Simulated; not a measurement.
# The cost of calculations on C2H5AlB

C2H5AlB has 9 atoms, and is taken here with a charge of +1 and with spin multiplicity 1. A run at the r²SCAN-D4/def2-SVP level (85 basis functions) finished in 2.5 s, on 2 threads of an Intel Xeon at 2.5 GHz (Skylake/Cascade Lake). Every run below took under ten seconds.

Neighbour distances include: Al–C 2.14 Å, Al–B 2.09 Å, C–C 1.30 Å, B–C 1.51 Å. Single points, run with an electronic-structure code. Each one ran with 2 threads of an Intel Xeon at 2.5 GHz (Skylake/Cascade Lake).
- r²SCAN-D4 (def2-SVP, 85 functions; no search from other starts): 2.5 s; energy −345.87781 hartree
- HF (STO-3G, 29 functions): 0.43 s; energy −340.83206 hartree

No cost ratio is given, since the runs differ in settings.

The r²SCAN-D4/def2-SVP run was launched with `dft run input.yaml --threads 2 --pin off --max-ram 4350MiB --events-out events.jsonl --progress --plain --runs-dir runs`.

Times are wall-clock times, each measured once on a shared host, where other jobs can slow it. The times of the program are those of a development build of December 2026. Unless noted, its times include a search for a lower state from other starts. Results belong to these settings; their convergence is not shown here.
